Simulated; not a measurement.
# TaN2H3F2: results and run times by method

TaN2H3F2 (SMILES [NH]=[Ta]([NH2])([F])[F]) has 8 atoms, and is taken here as neutral and with spin multiplicity 3, which need not be its ground state. A run at the CCSD(T)/def2-SVP level (103 basis functions) needed 72 s, on 2 threads of an Arm Neoverse V2. Every run below took under five minutes.

Neighbour distances: Ta–F 1.89 to 1.91 Å, Ta–N 1.93 to 2.00 Å, N–H 1.02 Å. Single points, run with an electronic-structure code. Settings: unrestricted; core potential. Each run used 2 threads of an Arm Neoverse V2.

| Method | Basis | Energy (hartree) | Correlation energy (hartree) | Wall time | Notes |
| --- | --- | --- | --- | --- | --- |
| MP2 | def2-TZVPP (222 functions) | −367.45987 | −1.26548 | 16 s | 4 frozen orbitals |
| CCSD(T) | def2-SVP (103 functions) | −366.77468 | −0.99273 | 72 s | 4 frozen orbitals |

No ratio is drawn from the two times, since the runs differ in settings.

Another geometry was used too. Neighbour distances: Ta–F 1.90 Å, Ta–N 1.76 to 1.96 Å, N–H 1.01 to 1.02 Å. Single point, computed with an electronic-structure code. Settings: def2-TZVPD (224 functions); unrestricted; core potential. PBE0 took 35 s on 2 threads of an Arm Neoverse V2. Result: energy −367.87256 hartree.

The CCSD(T)/def2-SVP run was launched with `dft run input.yaml --threads 2 --pin off --max-ram 5220MiB --events-out events.jsonl --progress --plain --runs-dir runs`.

Times are wall-clock times, each measured once on a shared host, where other jobs can slow it. The program was a development build of December 2026, and later builds may differ in speed. Unless noted, its times include a search for a lower state from other starts. The results hold for the settings shown, and need not be converged.
